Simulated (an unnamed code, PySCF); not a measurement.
# Timings for C5H7BFN: CCSD(T) and more

C5H7BFN (SMILES F[BH2-][n+]1ccccc1) has 15 atoms, and is taken here as neutral and with spin multiplicity 1. A run at the CCSD(T)/def2-SVP level (147 basis functions) took 97 s in the unnamed code, on 2 threads of an AMD EPYC 7R43 (Zen 3).

Neighbour distances include: B–F 1.39 Å, C–N 1.34 Å, B–N 1.63 Å, C–C 1.38 to 1.40 Å. NMR calculations, run with PySCF 2.14.0 (with in-house routines). Settings: pcSseg-1 (171 functions); density fitting. Each run used 1 thread of an AMD EPYC 9R45 (Zen 5).
- KT2: mean C shielding 54.1 ppm, mean H shielding 24.39 ppm, HOMO–LUMO gap 2.96 eV
- PBE0 (continuum solvent, methanol): mean C shielding 42.3 ppm, mean H shielding 24.14 ppm, HOMO–LUMO gap 5.90 eV

Another geometry was used too. Neighbour distances include: B–F 1.40 Å, C–N 1.34 Å, C–C 1.39 to 1.40 Å, B–N 1.64 Å. Single points, computed with the unnamed code. Each one ran with 2 threads of an AMD EPYC 7R43 (Zen 3).
- MP2 (def2-TZVPP, 346 functions; 8 frozen orbitals): 35 s; energy −373.54182 hartree, correlation energy −1.35610 hartree
- CCSD(T) (def2-SVP, 147 functions; 8 frozen orbitals): 97 s; energy −372.95117 hartree, correlation energy −1.18806 hartree

No ratio is drawn from the two times, since the runs differ in settings.

Another geometry was used too. Neighbour distances include: B–F 1.39 Å, C–N 1.33 Å, C–C 1.38 to 1.39 Å, B–N 1.59 Å. Single point, computed with the unnamed code. Settings: def2-SVP (147 functions); no search from other starts. r²SCAN-D4 took 4.2 s on 2 threads of an AMD EPYC 7R43 (Zen 3). Result: energy −373.76293 hartree, HOMO–LUMO gap 3.11 eV.

The CCSD(T)/def2-SVP run was launched with `dft run input.yaml --threads 2 --pin off --max-ram 5220MiB --events-out events.jsonl --progress --plain --runs-dir runs`.

Times are wall-clock times, each measured once on a shared host, where other jobs can slow it. The times of the unnamed code are those of a development build of December 2026. Unless noted, its times include a search for a lower state from other starts. Results belong to these settings; their convergence is not shown here.
